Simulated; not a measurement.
# Hf31CuO64 at 2 levels of theory: results, times and hardware

The system is a supercell of composition Hf31CuO64 with a charge of +1 per cell. A run at the HSE06 level (96 atoms, 1×1×1 shifted k mesh) finished in 92 s, on one NVIDIA GB300 GPU and 8 threads of an Arm Neoverse V2. Every run below took under five minutes.

Cell: 96 atoms, edges of 10.457, 10.035 and 10.083 Å, angles of 90°, 11.02 Å³ per atom. Single point with forces, populations and analysis of states, run with an electronic-structure code. Settings: plane waves to 420 eV with PAW; a 1×1×1 shifted k mesh; no spin polarisation; symmetry off. HSE06 took 92 s on one NVIDIA GB300 GPU and 8 threads of an Arm Neoverse V2. Result: gap 0.58 eV, largest force 0.640 eV/Å.

The forces show that the atoms are well away from equilibrium.

Starting cell: 96 atoms, edges of 10.457, 10.035 and 10.083 Å, angles of 90°, 11.02 Å³ per atom. Its atoms' positions may differ from those above. Relaxation of the atoms, computed with an electronic-structure code. Further output: populations. Settings: plane waves to 420 eV with PAW; a 1×1×1 shifted k mesh; no spin polarisation; symmetry off. PBEsol took 22 s on one NVIDIA GB300 GPU and 8 threads of an Arm Neoverse V2. Result: gap 0.13 eV.

The HSE06 run was launched with `dft run in.yaml --threads 8 --pin off --max-ram 118750MiB --runs-dir r --events-out ev --progress --plain --backend cuda --devices 0,`.

Each time is the wall time of a single run on a shared host, where other jobs can slow it. Other jobs may have used the GPU too. The program was a development build of December 2026, and later builds may differ in speed. Gaps lie between the cell's highest filled and lowest empty level on the k mesh. The results hold for the settings shown, and need not be converged.
